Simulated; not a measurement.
# Si3NH7 at 10 levels of theory: results, times and hardware

Si3NH7 (SMILES [SiH]N([SiH3])[SiH3]) has 11 atoms, and is taken here as neutral and with spin multiplicity 1. A run at the CCSD(T)/cc-pV(Q+d)Z level (457 basis functions) took 25 s, on one NVIDIA H100 GPU and 2 threads of an AMD EPYC 7R13 (Zen 3). Every run below took under a minute.

Neighbour distances: Si–N 1.73 to 1.75 Å, Si–H 1.48 to 1.54 Å. Single points, run with an electronic-structure code.

| Method | Basis | Energy (hartree) | Correlation energy (hartree) | HOMO–LUMO gap (eV) | Dipole (D) | Wall time | Hardware | Notes |
| --- | --- | --- | --- | --- | --- | --- | --- | --- |
| BLYP-D4 | def2-TZVPP (255 functions) | −927.48971 | – | 2.60 | – | 4.2 s | 2 threads, AMD EPYC 7R13 (Zen 3) |  |
| revPBE-D4 | def2-TZVPP (255 functions) | −927.32352 | – | 2.59 | – | 5.5 s | 2 threads, AMD EPYC 7R13 (Zen 3) |  |
| B97M-V | def2-TZVPP (255 functions) | −927.27044 | – | 2.98 | – | 16 s | 2 threads, AMD EPYC 7R13 (Zen 3) |  |
| r²SCAN-D4 | def2-TZVPP (255 functions) | −927.38508 | – | 2.87 | 0.74 | 10 s | 2 threads, AMD EPYC 7R13 (Zen 3) | also forces |
| CAM-B3LYP-D4 | def2-TZVPP (255 functions) | −927.50351 | – | 6.83 | – | 9.5 s | 2 threads, AMD EPYC 7R13 (Zen 3) |  |
| HSE06-D4 | def2-TZVPP (255 functions) | −927.04567 | – | 3.67 | – | 11 s | 2 threads, AMD EPYC 7R13 (Zen 3) |  |
| PBE0-D4 | def2-TZVPP (255 functions) | −927.06941 | – | 4.44 | – | 8.5 s | 2 threads, AMD EPYC 7R13 (Zen 3) |  |
| B2PLYP | def2-TZVPP (255 functions) | −927.09274 | – | – | – | 15 s | 2 threads, AMD EPYC 7R13 (Zen 3) | 16 frozen orbitals |
| RPA@PBE | def2-TZVPP (255 functions) | −926.39158 | −1.05440 | – | – | 10 s | 2 threads, AMD EPYC 7R13 (Zen 3) | 16 frozen orbitals |
| CCSD(T) | cc-pV(D+d)Z (118 functions) | −925.89540 | −0.54145 | – | – | 12 s | 2 threads, AMD EPYC 7R13 (Zen 3) | 16 frozen orbitals |
| CCSD(T) | cc-pV(Q+d)Z (457 functions) | −926.11800 | −0.68833 | – | – | 25 s | 1 × NVIDIA H100 + 2 threads, AMD EPYC 7R13 (Zen 3) | 16 frozen orbitals |

No ratio to BLYP-D4/def2-TZVPP is drawn for the higher levels, because of different hardware or settings or possibly different loads on the hosts. A busy host probably lengthened the run of HSE06-D4/def2-TZVPP.

The CCSD(T)/cc-pV(Q+d)Z run was launched with `dft run in.yaml --threads 2 --pin off --events-out ev --progress --plain --max-ram 32768MiB --backend cuda --devices 0, --max-vram 18GiB`.

Times are wall-clock times, each measured once on a host shared with other jobs, which makes it rough. Other jobs may have used the GPU too. The program was a development build of December 2026, and later builds may differ in speed. Unless noted, its times include a search for a lower state from other starts. Results belong to these settings; their convergence is not shown here.
